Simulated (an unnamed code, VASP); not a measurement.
# What PBE and HSE06 cost for ZrSeO

The system is a slab of composition ZrSeO. A run at the HSE06 level (3 atoms, 6×6×1 k mesh) finished in 1.9 min in the unnamed code, on 4 threads of an Arm Neoverse V1.

Cell: 3 atoms, edges of 3.486, 3.486 and 30.048 Å, angles of 90°, 90° and 120°. Single points with forces and stress, computed with the unnamed code. Settings: no spin polarisation.

| Method | Basis | k mesh | Gap (eV) | Largest force (eV/Å) | Wall time | Hardware | Notes |
| --- | --- | --- | --- | --- | --- | --- | --- |
| PBE | PAW, 420 eV | 6×6×1 | 1.07 | 0.248 | 2.9 s | 4 threads, Arm Neoverse V1 | also fields on a grid |
| r²SCAN | PAW, 500 eV | 12×12×1 | 1.38 | 0.000 | 13 s | 4 threads, Arm Neoverse V1 | also bands on a path and fields on a grid |
| HSE06 | PAW, 420 eV | 6×6×1 | 1.85 | 0.153 | 1.9 min | 4 threads, Arm Neoverse V1 | also bands on a path |
| PBE0 | PAW, 420 eV | 6×6×1 | 2.54 | 0.163 | 51 s | 1 × NVIDIA H100 + 2 threads, AMD EPYC 7R13 (Zen 3) | also bands on a path |

No ratio to PBE is drawn for r²SCAN, HSE06 or PBE0, since the runs differ in hardware or settings. The gap is 0.78 eV wider with HSE06 than with PBE. A busy host probably lengthened the run of PBE0.

The cell is the same as above. Single points with forces and stress, computed with VASP 6.6.1. Settings: a 6×6×1 k mesh; no spin polarisation.

| Method | Basis | Gap (eV) | Largest force (eV/Å) | Notes |
| --- | --- | --- | --- | --- |
| PBE | PAW (O, Se, Zr_sv), 520 eV | 1.07 | 0.256 |  |
| r²SCAN | PAW (O, Se, Zr_sv), 580 eV | 1.37 | 0.008 | also fields on a grid |
| HSE06 | PAW (O, Se, Zr_sv), 520 eV | 1.86 | 0.167 | also fields on a grid |

From PBE to HSE06 the gap goes from 1.07 to 1.86 eV.

The starting cell is the same as above. Relaxation of the atoms and part of the cell, run with the unnamed code. Settings: plane waves to 420 eV with PAW; a 6×6×1 k mesh; no spin polarisation. HSE06 took 3.4 min on one NVIDIA H100 GPU and 2 threads of an AMD EPYC 7R13 (Zen 3). Result: gap 1.85 eV.

A busy host probably lengthened the run of HSE06.

Another structure of this composition, at the start: 3 atoms, edges of 3.488, 3.488 and 30.048 Å, angles of 90°, 90° and 120°. Relaxations of the atoms and part of the cell, run with the unnamed code. Settings: a 12×12×1 k mesh; no spin polarisation. Hardware for each run: one NVIDIA H100 GPU and 2 threads of an AMD EPYC 7R13 (Zen 3).

| Method | Basis | Gap (eV) | Wall time |
| --- | --- | --- | --- |
| PBEsol | PAW, 420 eV | 0.91 | 14 s |
| r²SCAN | PAW, 500 eV | 1.38 | 42 s |

No ratio is drawn from the two times, since the runs differ in settings. A busy host probably lengthened the run of PBEsol.

The HSE06 (unnamed code, single point) run was launched with `dft run input.yaml --threads 4 --pin off --max-ram 5529MiB --backend cpu --events-out ev --progress --plain --runs-dir out`.

Times are wall-clock times, each measured once on a shared host, where other jobs can slow it. Other jobs may have used the GPU too. The unnamed code was a development build of December 2026, and later builds may differ in speed. Gaps lie between the cell's highest filled and lowest empty level on the k mesh. The results hold for the settings shown, and need not be converged.
